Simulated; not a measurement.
# Timings for KTmO2: LDA and r²SCAN

The system is a crystal of composition KTmO2. A run at the r²SCAN+U level (4 atoms, 6×6×6 k mesh) needed 49 s, on 4 threads of an Arm Neoverse N1. Every run below took under a minute.

Cell: 4 atoms, space group R-3m, edges of 6.487 Å, angles of 30.4°, 15.52 Å³ per atom. Single points with forces, stress and populations, computed with an electronic-structure code. Settings: a 6×6×6 k mesh; spin-polarised.

| Method | Basis | Gap (eV) | Pressure (GPa) | Net moment (μB) | Wall time | Hardware | Notes |
| --- | --- | --- | --- | --- | --- | --- | --- |
| LDA+U | PAW, 420 eV | 1.72 | −8.6 | 2.00 | 18 s | 4 threads, Arm Neoverse V1 | U = 5 eV on Tm; also fields on a grid |
| r²SCAN+U | PAW, 500 eV | none | −2.8 | 2.00 | 49 s | 4 threads, Arm Neoverse N1 | U = 4 eV on Tm |

No cost ratio is given, since the runs differ in hardware and settings.

The r²SCAN+U run was launched with `dft run input.yaml --threads 4 --pin off --max-ram 6144MiB --backend cpu --events-out ev --progress --plain --runs-dir out`.

Each time is the wall time of a single run on a shared host, where other jobs can slow it. The program was a development build of December 2026, and later builds may differ in speed. With spin, its times can include a search for a lower state. Gaps are read on the k mesh, which can miss the band edges. Some runs may not have reached the lowest state. The results hold for the settings shown, and need not be converged.
